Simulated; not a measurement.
# Timings for Be2Zn2C3: PBE and r²SCAN

The system is a crystal of composition Be2Zn2C3. A run at the r²SCAN level (7 atoms, 10×8×8 k mesh) took 29 s, on 1 thread of an Intel Xeon 6975P-C (Granite Rapids).

Starting cell: 7 atoms, space group Amm2, edges of 3.059, 5.149 and 5.149 Å, angles of 65.9°, 90° and 90°, 10.58 Å³ per atom. Relaxation of cell and atoms, computed with an electronic-structure code. Settings: plane waves to 420 eV with PAW; a 10×8×8 k mesh; no spin polarisation. PBE took 63 s on 3 threads of an Intel Xeon 6975P-C (Granite Rapids). Result: relaxed volume 10.58 Å³/atom, no gap.

The cell is the same as at the start above. Single point with forces and stress, computed with an electronic-structure code. Settings: plane waves to 500 eV with PAW; a 10×8×8 k mesh; no spin polarisation. r²SCAN took 29 s on 1 thread of an Intel Xeon 6975P-C (Granite Rapids). Result: no gap, pressure −2.2 GPa, largest force 0.324 eV/Å.

The r²SCAN run was launched with `dft run input.yaml --threads 1 --pin off --max-ram 2560MiB --backend cpu --events-out ev --progress --plain --runs-dir out`.

Times are wall-clock times, each measured once on a host shared with other jobs, which makes it rough. The times of the program are those of a development build of December 2026. The results hold for the settings shown, and need not be converged.
